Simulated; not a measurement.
# What PBE and HSE06 cost for Hf4Si4HO16

The system is a supercell of composition Hf4Si4HO16. A run at the HSE06 level (25 atoms, 1×1×1 shifted k mesh) took 35 s, on one NVIDIA H100 GPU and 2 threads of an AMD EPYC 7R13 (Zen 3).

Cell: 25 atoms, edges of 6.647, 6.647 and 6.015 Å, angles of 90°, 10.63 Å³ per atom. Single points with forces, run with an electronic-structure code. Settings: spin-polarised; total moment held. Hardware for each run: one NVIDIA H100 GPU and 2 threads of an AMD EPYC 7R13 (Zen 3).
- PBE (plane waves to 420 eV with PAW (an earlier set); 2×2×2 shifted mesh): 21 s; gap 1.92 eV, largest force 0.092 eV/Å, net moment 1.00 μB
- r²SCAN (plane waves to 500 eV with PAW (an earlier set); 1×1×1 shifted mesh): 23 s; gap 2.88 eV, largest force 0.301 eV/Å, net moment 1.00 μB
- HSE06 (plane waves to 420 eV with PAW (an earlier set); 1×1×1 shifted mesh): 35 s; gap 3.72 eV, largest force 0.387 eV/Å, net moment 1.00 μB

No ratio to PBE is drawn for r²SCAN or HSE06, since the runs differ in settings.

Times are wall-clock times, each measured once on a host shared with other jobs, which makes it rough. Other jobs may have used the GPU too. The times of the program are those of a development build of December 2026. With spin, its times can include a search for a lower state. Gaps lie between the cell's highest filled and lowest empty level on the k mesh. The 1×1×1 mesh is coarse, and a denser one would cost more. The results hold for the settings shown, and need not be converged.
